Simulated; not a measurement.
# Timings for Ta24HO60: PBEsol, HSE06 and more

The system is a supercell of composition Ta24HO60. A run at the HSE06 level (85 atoms, 1×1×1 k mesh) finished in 24 s, on one NVIDIA H100 GPU and 4 threads of an AMD EPYC 7R13 (Zen 3).

Cell: 85 atoms, edges of 13.272, 13.272 and 10.709 Å, angles of 90°, 90° and 50.9°, 17.22 Å³ per atom. Single points with forces, run with an electronic-structure code. Settings: spin-polarised; total moment held. Each one ran with one NVIDIA H100 GPU and 4 threads of an AMD EPYC 7R13 (Zen 3).
- PBEsol (plane waves to 420 eV with PAW (an earlier set); 1×1×1 shifted mesh): 7.0 s; gap 2.76 eV, largest force 0.033 eV/Å, net moment 1.00 μB
- r²SCAN (plane waves to 500 eV with PAW (an earlier set); 1×1×1 mesh): 7.3 s; gap 3.41 eV, largest force 0.126 eV/Å, net moment 1.00 μB
- HSE06 (plane waves to 420 eV with PAW (an earlier set); 1×1×1 mesh): 24 s; gap 4.35 eV, largest force 0.256 eV/Å, net moment 1.00 μB

No ratio to PBEsol is drawn for r²SCAN or HSE06, since the runs differ in settings.

Each time is the wall time of a single run on a host shared with other jobs, which makes it rough. Other jobs may have used the GPU too. The program was a development build of December 2026, and later builds may differ in speed. With spin, its times can include a search for a lower state. Gaps lie between the cell's highest filled and lowest empty level on the k mesh. Results belong to these settings; their convergence is not shown here.
